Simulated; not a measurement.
# What r²SCAN and CCSD(T) cost for CH8BrNSi2

CH8BrNSi2 (SMILES C[SiH2]N[SiH2]Br) has 13 atoms, and is taken here as neutral and with spin multiplicity 1. A run at the CCSD(T)/def2-SVP level (136 basis functions) finished in 26 s, on 2 threads of an Arm Neoverse V2.

Neighbour distances include: Si–Br 2.26 Å, Si–N 1.72 to 1.76 Å, Si–C 1.87 Å, Si–H 1.49 to 1.50 Å. Single points, run with an electronic-structure code. Hardware for each run: 2 threads of an Arm Neoverse V2.

| Method | Basis | Energy (hartree) | Correlation energy (hartree) | Wall time | Notes |
| --- | --- | --- | --- | --- | --- |
| MP2 | def2-TZVPP (306 functions) | −3248.35591 | −0.91425 | 10 s | 21 frozen orbitals |
| CCSD(T) | def2-SVP (136 functions) | −3247.62359 | −0.82045 | 26 s | 21 frozen orbitals |

No ratio is drawn from the two times, since the runs differ in settings.

Another geometry was used too. Neighbour distances include: Si–Br 2.21 Å, Si–N 1.71 to 1.75 Å, Si–C 1.89 Å, Si–H 1.45 to 1.47 Å. Single point, computed with an electronic-structure code. Settings: def2-SVP (136 functions); no search from other starts. r²SCAN-D4 took 2.4 s on 2 threads of an Arm Neoverse V2. Result: energy −3250.23003 hartree, HOMO–LUMO gap 6.45 eV.

The CCSD(T)/def2-SVP run was launched with `dft run input.yaml --threads 2 --pin off --max-ram 5220MiB --events-out events.jsonl --progress --plain --runs-dir runs`.

Each time is the wall time of a single run on a host shared with other jobs, which makes it rough. The program was a development build of December 2026, and later builds may differ in speed. Unless noted, its times include a search for a lower state from other starts. Results belong to these settings; their convergence is not shown here.
